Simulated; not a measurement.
# C2H3CaF at 2 levels of theory: results, times and hardware

C2H3CaF has 7 atoms, and is taken here as neutral and with spin multiplicity 3, which need not be its ground state. A run at the r²SCAN-D4/def2-SVP level (81 basis functions) needed 3.9 s, on 1 thread of an Intel Xeon Platinum 8488C (Sapphire Rapids). Every run below took under ten seconds.

Neighbour distances: Ca–F 1.88 Å, Ca–C 3.08 Å, C–C 1.29 Å, C–H 1.07 to 1.10 Å. Single points, computed with an electronic-structure code. Settings: unrestricted. Hardware for each run: 1 thread of an Intel Xeon Platinum 8488C (Sapphire Rapids).

| Method | Basis | Energy (hartree) | Wall time | Notes |
| --- | --- | --- | --- | --- |
| r²SCAN-D4 | def2-SVP (81 functions) | −855.04040 | 3.9 s | no search from other starts |
| HF | STO-3G (31 functions) | −844.34419 | 0.42 s |  |

No cost ratio is given, since the runs differ in settings. ⟨S²⟩ of the unrestricted determinant reaches 2.32, against 2.00 for a pure spin state.

The r²SCAN-D4/def2-SVP run was launched with `dft run input.yaml --threads 1 --pin off --max-ram 2610MiB --events-out events.jsonl --progress --plain --runs-dir runs`.

Each time is the wall time of a single run on a host shared with other jobs, which makes it rough. The program was a development build of December 2026, and later builds may differ in speed. Unless noted, its times include a search for a lower state from other starts. Results belong to these settings; their convergence is not shown here.
